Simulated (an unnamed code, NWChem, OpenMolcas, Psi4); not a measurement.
GaH2OCl at 13 levels of theory: results, times and hardware

GaH2OCl (SMILES [OH][GaH][Cl]) has 5 atoms, and is taken here as neutral and with spin multiplicity 1. A run at the CCSD(T)/def2-SVPD level (104 basis functions) took 36 s in Psi4, on 1 thread of an Intel Xeon 6975P-C (Granite Rapids).

Neighbour distances: Ga–Cl 2.14 Å, Ga–O 1.77 Å, Ga–H 1.54 Å, O–H 0.96 Å. Single points, run with Psi4 1.11. Settings: def2-SVPD (104 functions).

Method     Energy (hartree)  Correlation energy (hartree)  HOMO–LUMO gap (eV)  Dipole (D)  Wall time  Hardware                                             Notes
PBE        −2460.56468       –                             5.61                0.54        29 s       1 thread, AMD EPYC 7R43 (Zen 3)                      also forces
revPBE     −2460.87599       –                             5.67                0.55        26 s       1 thread, AMD EPYC 7R43 (Zen 3)                      also forces
r²SCAN     −2461.05443       –                             6.28                0.56        42 s       1 thread, AMD EPYC 7R43 (Zen 3)
HF         −2458.42526       –                             13.79               0.57        13 s       1 thread, Intel Xeon Platinum 8259CL (Cascade Lake)  also forces
B3LYP      −2461.19180       –                             7.27                0.55        17 s       1 thread, AMD EPYC 7R43 (Zen 3)
CAM-B3LYP  −2461.23493       –                             10.10               0.57        34 s       1 thread, AMD EPYC 7R43 (Zen 3)                      also forces
PBE0       −2460.64220       –                             7.83                0.57        27 s       1 thread, AMD EPYC 7R43 (Zen 3)                      also forces
B2PLYP     −2460.55607       –                             –                   –           17 s       1 thread, Intel Xeon Platinum 8375C (Ice Lake)       15 frozen orbitals; density fitting for correlation
MP2        −2458.98758       −0.56232                      –                   –           12 s       1 thread, Intel Xeon Platinum 8259CL (Cascade Lake)  15 frozen orbitals
MP3        −2458.98266       −0.55740                      –                   –           14 s       1 thread, Intel Xeon Platinum 8259CL (Cascade Lake)  15 frozen orbitals
CCSD(T)    −2459.01385       −0.58859                      –                   –           36 s       1 thread, Intel Xeon 6975P-C (Granite Rapids)        15 frozen orbitals

At the same numerical settings on the same kind of machine, PBE0 took about as long as revPBE. No ratio to revPBE is drawn for some of the others, since the runs differ in hardware or settings. MP2 gives 96 % of the correlation energy of CCSD(T).

Neighbour distances at the start: Ga–Cl 2.24 Å, Ga–O 1.79 Å, Ga–H 1.57 Å, O–H 1.01 Å. Geometry optimisations, computed with the unnamed code. Settings: def2-SVP (74 functions).

Method     Energy (hartree)  Dipole (D)  Hardware
PBE        −2460.54485       0.37        1 thread, Arm Neoverse V2
r²SCAN-D4  −2461.03805       0.44        1 thread, AMD EPYC 7R43 (Zen 3)
PBE0-D4    −2460.62671       0.39        1 thread, Arm Neoverse V2

No ratio to PBE is drawn for r²SCAN-D4 or PBE0-D4, because of different hardware or possibly different numbers of steps.

Neighbour distances: Ga–Cl 2.14 Å, Ga–O 1.77 Å, Ga–H 1.54 Å, O–H 0.96 Å. Single points, run with OpenMolcas 26.06. Settings: def2-SVPD (104 functions). Hardware for each run: 1 thread of an Intel Xeon 6975P-C (Granite Rapids).

Method   Energy (hartree)  Correlation energy (hartree)  HOMO–LUMO gap (eV)  Dipole (D)  Notes
PBE      −2460.56467       –                             5.61                0.54        also forces
r²SCAN   −2461.05449       –                             6.28                0.56        also forces
HF       −2458.42526       –                             13.79               0.57        also forces
PBE0     −2460.64219       –                             7.83                0.57        also forces
B2PLYP   −2460.55604       –                             –                   –           15 frozen orbitals
MP2      −2458.98758       −0.56232                      –                   –           15 frozen orbitals
CCSD(T)  −2459.01385       −0.58859                      –                   –           15 frozen orbitals; Cholesky decomposition

The geometry is the same as just above. Single points, computed with NWChem 7.3.0. Settings: def2-SVPD (104 functions). Each one ran with 1 thread of an Intel Xeon Platinum 8259CL (Cascade Lake).

Method   Energy (hartree)  Correlation energy (hartree)  HOMO–LUMO gap (eV)  Dipole (D)  Notes
PBE      −2460.56468       –                             5.61                0.54        also forces
HF       −2458.42526       –                             –                   –           also forces
PBE0     −2460.64220       –                             7.83                0.57        also forces
MP2      −2458.98758       −0.56232                      –                   –           15 frozen orbitals; also forces
CCSD(T)  −2459.01385       −0.58859                      –                   –           15 frozen orbitals

MP2 gives 96 % of the correlation energy of CCSD(T).

The CCSD(T)/def2-SVPD (Psi4) run was launched with:
    psi4 clgah2o.dat clgah2o.out -n 1

Times are wall-clock times, each measured once on a host shared with other jobs, which makes it rough. The unnamed code was a development build of December 2026. The results hold for the settings shown, and need not be converged.
